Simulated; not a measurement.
# C18H15F6SbTe: results and run times by method

C18H15F6SbTe (SMILES [F][Sb-]([F])([F])([F])([F])[F].c1ccc([Te+](c2ccccc2)c2ccccc2)cc1) has 41 atoms, and is taken here as neutral and with spin multiplicity 1. A run at the RPA@PBE/def2-SVP level (463 basis functions) took 16 s, on one NVIDIA H100 GPU and 2 threads of an AMD EPYC 7R13 (Zen 3), building on an earlier run.

Neighbour distances: Sb–F 1.93 to 2.01 Å, C–Te 2.14 to 2.16 Å, C–C 1.40 to 1.41 Å, C–H 1.10 Å. No bond of normal length joins SbF6 and C18H15Te, which come within 2.23 Å. Single points, computed with an electronic-structure code. Settings: no search from other starts. Hardware for each run: one NVIDIA H100 GPU and 2 threads of an AMD EPYC 7R13 (Zen 3).

| Method | Basis | Energy (hartree) | Correlation energy (hartree) | HOMO–LUMO gap (eV) | Dipole (D) | Wall time | Notes |
| --- | --- | --- | --- | --- | --- | --- | --- |
| LDA | def2-TZVP (934 functions) | −1792.00836 | – | 3.56 | – | 14 s | density fitting; core potential; started from an earlier run |
| PBE-D4 | def2-TZVP (934 functions) | −1801.51804 | – | 3.76 | 13.09 | 14 s | density fitting; core potential; started from an earlier run; also forces |
| B97M-V | def2-TZVP (934 functions) | −1802.76557 | – | 4.18 | – | 19 s | density fitting; core potential; started from an earlier run |
| r²SCAN-D4 | def2-TZVP (934 functions) | −1802.50638 | – | 4.15 | 13.36 | 16 s | density fitting; core potential; started from an earlier run; also forces |
| HF | STO-3G (189 functions) | −14068.42379 | – | 11.08 | – | 8.5 s |  |
| BHLYP-D4 | def2-TZVP (934 functions) | −1802.18866 | – | 7.41 | – | 16 s | density fitting; core potential; started from an earlier run |
| PBE0-D4 | def2-TZVP (934 functions) | −1801.57017 | – | 5.66 | – | 13 s | density fitting; core potential; started from an earlier run |
| MP2 | def2-SVP (463 functions) | −1796.03445 | −3.77254 | – | – | 15 s | 32 frozen orbitals; core potential; started from an earlier run |
| RPA@PBE | def2-SVP (463 functions) | −1797.72904 | −5.71739 | – | – | 16 s | 32 frozen orbitals; core potential; started from an earlier run |

No ratio to PBE-D4/def2-TZVP is drawn for the higher levels, because of different settings or a start from an earlier run. A busy host probably lengthened several of these runs.

The RPA@PBE/def2-SVP run was launched with `dft run in.yaml --threads 2 --pin off --events-out ev --progress --plain --max-ram 32768MiB --backend cuda --devices 0, --max-vram 18GiB`.

Times are wall-clock times, each measured once on a shared host, where other jobs can slow it. Other jobs may have used the GPU too. The program was a development build of December 2026, and later builds may differ in speed. Results belong to these settings; their convergence is not shown here.
